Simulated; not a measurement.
# La35O54: results and run times by method

The system is a supercell of composition La35O54 with a charge of −1 per cell. A run at the r²SCAN level (89 atoms, 1×1×1 k mesh) took 3.5 s, on one NVIDIA H100 GPU and 4 threads of an AMD EPYC 7R13 (Zen 3). Every run below took under ten seconds.

Cell: 89 atoms, edges of 11.822, 11.822 and 12.376 Å, angles of 90°, 90° and 120°, 16.83 Å³ per atom. Single points with forces, run with an electronic-structure code. Settings: a 1×1×1 k mesh; no spin polarisation. Each one ran with one NVIDIA H100 GPU and 4 threads of an AMD EPYC 7R13 (Zen 3).
- PBE (plane waves to 420 eV with PAW (an earlier set); started from an earlier run): 4.3 s; no gap, largest force 0.014 eV/Å
- r²SCAN (plane waves to 500 eV with PAW (an earlier set)): 3.5 s; no gap, largest force 0.054 eV/Å

No ratio is drawn from the two times, since the runs differ in settings.

Times are wall-clock times, each measured once on a host shared with other jobs, which makes it rough. Other jobs may have used the GPU too. The times of the program are those of a development build of December 2026. The 1×1×1 mesh is coarse, and a denser one would cost more. Results belong to these settings; their convergence is not shown here.
